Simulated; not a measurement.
# C6H10Si: results and run times by method

C6H10Si (SMILES C[SiH2]C#CC1CC1) has 17 atoms, and is taken here as neutral and with spin multiplicity 1. A run at the r²SCAN-D4/def2-SVP level (152 basis functions) took 1.6 s, on 4 threads of an Arm Neoverse V2. Every run below took under ten seconds.

Neighbour distances: Si–C 1.85 to 1.90 Å, C–C 1.21 to 1.51 Å, Si–H 1.47 Å, C–H 1.08 to 1.09 Å. Single points, run with an electronic-structure code. Each run used 4 threads of an Arm Neoverse V2.

| Method | Basis | Energy (hartree) | Wall time | Notes |
| --- | --- | --- | --- | --- |
| r²SCAN-D4 | def2-SVP (152 functions) | −523.63774 | 1.6 s | no search from other starts |
| HF | STO-3G (49 functions) | −515.78733 | 0.16 s |  |

No cost ratio is given, since the runs differ in settings.

The r²SCAN-D4/def2-SVP run was launched with `dft run input.yaml --threads 4 --pin off --max-ram 7830MiB --events-out events.jsonl --progress --plain --runs-dir runs`.

Each time is the wall time of a single run on a host shared with other jobs, which makes it rough. The times of the program are those of a development build of December 2026. Unless noted, its times include a search for a lower state from other starts. The results hold for the settings shown, and need not be converged.
